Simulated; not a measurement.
# How long does CCSD(T) take for LiSiH3?

LiSiH3 has 5 atoms, and is taken here with a charge of +1 and with spin multiplicity 2. A run at the CCSD(T)/def2-QZVPP level (195 basis functions) took 14 s, on 4 threads of an Arm Neoverse V2. Every run below took under a minute.

Neighbour distances: Li–Si 2.46 Å, Si–H 1.50 Å. Single points, run with an electronic-structure code. Settings: unrestricted.

| Method | Basis | Energy (hartree) | Correlation energy (hartree) | Wall time | Hardware | Notes |
| --- | --- | --- | --- | --- | --- | --- |
| BLYP | def2-QZVPP (195 functions) | −298.52114 | – | 5.5 s | 1 thread, Arm Neoverse V2 |  |
| PBE | def2-QZVPP (195 functions) | −298.34709 | – | 4.5 s | 1 thread, Arm Neoverse V2 |  |
| B97M-V | def2-QZVPP (195 functions) | −298.47605 | – | 18 s | 1 thread, Arm Neoverse V2 |  |
| r²SCAN | def2-QZVPP (195 functions) | −298.49773 | – | 10 s | 1 thread, Arm Neoverse V2 |  |
| HF | def2-QZVPP (195 functions) | −297.87713 | – | 2.6 s | 1 thread, Arm Neoverse V2 |  |
| B3LYP | def2-QZVPP (195 functions) | −298.56050 | – | 6.0 s | 1 thread, Arm Neoverse V2 |  |
| PBE0 | def2-QZVPP (195 functions) | −298.38235 | – | 5.5 s | 1 thread, Arm Neoverse V2 |  |
| ωB97M-V | def2-QZVPP (195 functions) | −298.47810 | – | 17 s | 1 thread, Arm Neoverse V2 |  |
| B2PLYP | def2-QZVPP (195 functions) | −298.38887 | – | 9.0 s | 1 thread, Arm Neoverse V2 | 6 frozen orbitals |
| CCSD(T) | def2-TZVPP (103 functions) | −298.01543 | −0.14879 | 5.5 s | 1 × NVIDIA H100 + 2 threads, AMD EPYC 7R13 (Zen 3) | 6 frozen orbitals |
| CCSD(T) | def2-QZVPP (195 functions) | −298.03251 | −0.15537 | 14 s | 4 threads, Arm Neoverse V2 | 6 frozen orbitals |

No ratio to PBE/def2-QZVPP is drawn for the higher levels, because of different hardware or settings or searches for a lower state.

The CCSD(T)/def2-QZVPP run was launched with `dft run in.yaml --threads 4 --pin off --events-out ev --progress --plain --max-ram 9574MiB`.

Times are wall-clock times, each measured once on a host shared with other jobs, which makes it rough. Other jobs may have used the GPU too. The times of the program are those of a development build of December 2026. Unless noted, its times include a search for a lower state from other starts. The results hold for the settings shown, and need not be converged.
